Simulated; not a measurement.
# Si2H3ClF at 6 levels of theory: results, times and hardware

Si2H3ClF has 7 atoms, and is taken here with a charge of +1 and with spin multiplicity 1. A run at the CCSD(T)/def2-TZVPP level (199 basis functions) finished in 66 s, on 2 threads of an Arm Neoverse V1. Every run below took under five minutes.

Neighbour distances: Si–Cl 1.98 Å, Si–Si 2.25 Å, Si–F 1.80 to 1.85 Å, Si–H 1.47 Å. Single points, run with an electronic-structure code. Settings: def2-TZVPP (199 functions). Each run used 2 threads of an Arm Neoverse V1.

| Method | Energy (hartree) | Correlation energy (hartree) | HOMO–LUMO gap (eV) | Wall time | Notes |
| --- | --- | --- | --- | --- | --- |
| PBE-D4 | −1140.10401 | – | – | 2.6 s |  |
| r²SCAN-D4 | −1140.55835 | – | – | 5.5 s |  |
| B3LYP-D4 | −1140.74598 | – | – | 3.4 s |  |
| PBE0-D4 | −1140.19340 | – | 6.79 | 3.5 s |  |
| ωB97M-V | −1140.59178 | – | – | 12 s |  |
| CCSD(T) | −1139.14807 | −0.72438 | – | 66 s | 16 frozen orbitals |

On like hardware and at like settings, r²SCAN-D4 took about 2.2 times as long as PBE-D4, ωB97M-V about 4.5 times and CCSD(T) about 26 times.

The CCSD(T) run was launched with `dft run in.yaml --threads 2 --pin off --events-out ev --progress --plain --max-ram 4352MiB`.

Times are wall-clock times, each measured once on a host shared with other jobs, which makes it rough. The times of the program are those of a development build of December 2026. Unless noted, its times include a search for a lower state from other starts. The results hold for the settings shown, and need not be converged.
